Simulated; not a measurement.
# CH2BLiMg: results and run times by method

CH2BLiMg has 6 atoms, and is taken here as neutral and with spin multiplicity 1. A run at the r²SCAN-D4/def2-SVP level (65 basis functions) finished in 3.9 s, on 1 thread of an Intel Xeon at 2.5 GHz (Skylake/Cascade Lake).

Neighbour distances include: Mg–C 2.42 Å, Mg–B 2.06 Å, B–C 1.36 Å, Li–C 2.21 Å. Single points, computed with an electronic-structure code. Each run used 1 thread of an Intel Xeon at 2.5 GHz (Skylake/Cascade Lake).

| Method | Basis | Energy (hartree) | Wall time | Notes |
| --- | --- | --- | --- | --- |
| r²SCAN-D4 | def2-SVP (65 functions) | −271.47345 | 3.9 s | no search from other starts |
| HF | STO-3G (26 functions) | −267.25428 | 1.1 s |  |

No ratio is drawn from the two times, since the runs differ in settings.

The r²SCAN-D4/def2-SVP run was launched with `dft run input.yaml --threads 1 --pin off --max-ram 2610MiB --events-out events.jsonl --progress --plain --runs-dir runs`.

Times are wall-clock times, each measured once on a shared host, where other jobs can slow it. The program was a development build of December 2026, and later builds may differ in speed. Unless noted, its times include a search for a lower state from other starts. The results hold for the settings shown, and need not be converged.
